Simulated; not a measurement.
# B7P6Cl3: results and run times by method

B7P6Cl3 has 16 atoms, and is taken here with a charge of −1 and with spin multiplicity 2. A run at the PBE0-D4/def2-SVP level (260 basis functions) finished in 28 s, on 4 threads of an AMD EPYC 7B13 (Zen 3). Every run below took under a minute.

Neighbour distances: P–P 2.20 to 2.21 Å, B–Cl 1.71 to 1.76 Å, B–P 1.73 to 2.06 Å, B–B 1.66 to 2.01 Å. Single points, computed with an electronic-structure code. Settings: def2-SVP (260 functions); unrestricted; no search from other starts. Each run used 4 threads of an AMD EPYC 7B13 (Zen 3).
- PBE-D4 (started from an earlier run): 14 s; energy −3599.99929 hartree
- PBE0-D4: 28 s; energy −3600.29729 hartree

No cost ratio is given, since the runs differ in settings.

The PBE0-D4 run was launched with `dft run in.yaml --threads 4 --pin off --events-out ev --progress --plain --max-ram 6963MiB`.

Each time is the wall time of a single run on a host shared with other jobs, which makes it rough. The program was a development build of December 2026, and later builds may differ in speed. Results belong to these settings; their convergence is not shown here.
